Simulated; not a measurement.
# What PBE and HSE06 cost for Hf31GaO63

The system is a supercell of composition Hf31GaO63 with a charge of −1 per cell. A run at the HSE06 level (95 atoms, 1×1×1 k mesh) needed 19 s, on one NVIDIA H100 GPU and 4 threads of an AMD EPYC 7R13 (Zen 3), building on an earlier run.

Cell: 95 atoms, edges of 10.323, 10.425 and 10.705 Å, angles of 90°, 99.7° and 90°, 11.96 Å³ per atom. Single points with forces, run with an electronic-structure code. Settings: no spin polarisation. Each run used one NVIDIA H100 GPU and 4 threads of an AMD EPYC 7R13 (Zen 3).

| Method | Basis | k mesh | Gap (eV) | Largest force (eV/Å) | Wall time | Notes |
| --- | --- | --- | --- | --- | --- | --- |
| PBE | PAW (an earlier set), 420 eV | 2×2×2 shifted | 3.26 | 0.043 | 13 s | started from an earlier run; also populations and analysis of states |
| r²SCAN | PAW (an earlier set), 500 eV | 1×1×1 | 3.74 | 0.466 | 4.1 s |  |
| HSE06 | PAW (an earlier set), 420 eV | 1×1×1 | 4.49 | 0.584 | 19 s | started from an earlier run; also populations and analysis of states |

No ratio to PBE is drawn for r²SCAN or HSE06, since the runs differ in settings.

Times are wall-clock times, each measured once on a host shared with other jobs, which makes it rough. Other jobs may have used the GPU too. The program was a development build of December 2026, and later builds may differ in speed. Gaps lie between the cell's highest filled and lowest empty level on the k mesh. The results hold for the settings shown, and need not be converged.
